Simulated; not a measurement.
# How long does r²SCAN take for C2H4NaSn?

C2H4NaSn has 8 atoms, and is taken here as neutral and with spin multiplicity 2. A run at the r²SCAN-D4/def2-SVP level (89 basis functions) took 3.6 s, on 2 threads of an Arm Neoverse V1. Every run below took under ten seconds.

Neighbour distances: Na–Sn 3.00 Å, C–C 1.20 Å, Sn–H 1.89 Å, C–H 1.05 Å. No bond of normal length joins C2H2 and NaSnH2, which come within 2.59 Å. Single points, computed with an electronic-structure code. Settings: unrestricted. Each one ran with 2 threads of an Arm Neoverse V1.

| Method | Basis | Energy (hartree) | Wall time | Notes |
| --- | --- | --- | --- | --- |
| r²SCAN-D4 | def2-SVP (89 functions) | −454.97873 | 3.6 s | no search from other starts; core potential |
| HF | STO-3G (50 functions) | −6200.04976 | 2.2 s |  |

No ratio is drawn from the two times, since the runs differ in settings.

The r²SCAN-D4/def2-SVP run was launched with `dft run input.yaml --threads 2 --pin off --max-ram 4350MiB --events-out events.jsonl --progress --plain --runs-dir runs`.

Each time is the wall time of a single run on a shared host, where other jobs can slow it. The program was a development build of December 2026, and later builds may differ in speed. Unless noted, its times include a search for a lower state from other starts. The results hold for the settings shown, and need not be converged.
